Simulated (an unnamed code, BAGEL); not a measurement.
# How long does B97M-V take for C3H7N?

C3H7N (SMILES CC=NC) has 11 atoms, and is taken here as neutral and with spin multiplicity 3, which need not be its ground state. A run at the B97M-V/cc-pVTZ level (218 basis functions) needed 13 s in the unnamed code, on 2 threads of an Arm Neoverse V1. Every run below took under a minute.

Neighbour distances: C–N 1.26 to 1.44 Å, C–C 1.49 Å, C–H 1.09 to 1.10 Å. Single point with forces, run with the unnamed code. Settings: cc-pVTZ (218 functions); unrestricted; no search from other starts. B97M-V took 13 s on 2 threads of an Arm Neoverse V1. Result: energy −173.14520 hartree, dipole 1.31 D.

Another geometry was used too. Neighbour distances: C–N 1.26 to 1.44 Å, C–C 1.50 Å, C–H 1.08 to 1.09 Å. Single point, run with BAGEL 1.2.2. Settings: 6-31G* (70 functions); unrestricted; density fitting with qzvpp-jkfit. HF took 2.3 s on 1 thread of an Intel Xeon 6975P-C (Granite Rapids). Result: energy −171.96481 hartree, dipole 1.20 D.

The B97M-V/cc-pVTZ run was launched with `dft run in.yaml --threads 2 --pin off --events-out ev --progress --plain --max-ram 4352MiB`.

Times are wall-clock times, each measured once on a shared host, where other jobs can slow it. The times of the unnamed code are those of a development build of December 2026. The results hold for the settings shown, and need not be converged.
